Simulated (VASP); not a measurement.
# Ba2Zr2O4F2: results and run times by method

The system is a supercell of composition Ba2Zr2O4F2 with a charge of +1 per cell. A run at the r²SCAN level (10 atoms, 2×2×2 shifted k mesh) took 2.5 min in VASP, with 1 MPI rank on an Intel Xeon 6975P-C (Granite Rapids). Every run below took under five minutes.

Cell: 10 atoms, edges of 8.362, 4.181 and 4.181 Å, angles of 90°, 14.62 Å³ per atom. Single points with forces, stress, populations and fields on a grid, computed with VASP 6.6.1. Settings: plane waves to 520 eV with PAW (Ba_sv, F, O, Zr_sv); a 2×2×2 shifted k mesh; spin-polarised. Each run used 1 MPI rank on an Intel Xeon 6975P-C (Granite Rapids).
- PBEsol: 58 s; largest force 6.640 eV/Å, net moment 1.00 μB
- r²SCAN: 2.5 min; largest force 7.045 eV/Å, net moment 1.00 μB

No cost ratio is given, since the runs differ in settings. The forces show that the atoms are well away from equilibrium. The time of r²SCAN includes a first step with PBE, which took 43 s.

Each step of the r²SCAN run was launched with `mpirun -np 1 vasp_std > vasp.out`.

Each time is the wall time of a single run on a host shared with other jobs, which makes it rough. The 2×2×2 mesh is coarse, and a denser one would cost more. The results hold for the settings shown, and need not be converged.
